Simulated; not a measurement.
# What PBE and r²SCAN cost for ScCo3B2

The system is a crystal of composition ScCo3B2. A run at the r²SCAN level (6 atoms, 9×9×12 k mesh) took 2.7 min, on 1 thread of an Intel Xeon 6975P-C (Granite Rapids).

Cell: 6 atoms, space group P6/mmm, edges of 4.900, 4.900 and 2.955 Å, angles of 90°, 90° and 120°, 10.24 Å³ per atom. Single points with forces, stress, bands on a path, DOS, Bader charges and populations, computed with an electronic-structure code. Settings: a 9×9×12 k mesh. Hardware for each run: 1 thread of an Intel Xeon 6975P-C (Granite Rapids).

| Method | Basis | Gap (eV) | Pressure (GPa) | Net moment (μB) | Wall time | Notes |
| --- | --- | --- | --- | --- | --- | --- |
| LDA | PAW, 420 eV | none | −13.6 | – | 55 s | no spin polarisation; also fields on a grid |
| PBE | PAW, 420 eV | none | 0.0 | – | 55 s | no spin polarisation |
| r²SCAN | PAW, 500 eV | none | −3.7 | 1.06 | 2.7 min | spin-polarised; also fields on a grid |

No ratio to PBE is drawn for r²SCAN, since the runs differ in settings.

The r²SCAN run was launched with `dft run input.yaml --threads 1 --pin off --max-ram 2560MiB --backend cpu --events-out ev --progress --plain --runs-dir out`.

Times are wall-clock times, each measured once on a shared host, where other jobs can slow it. The program was a development build of December 2026, and later builds may differ in speed. With spin, its times can include a search for a lower state. Some runs may not have reached the lowest state. Results belong to these settings; their convergence is not shown here.
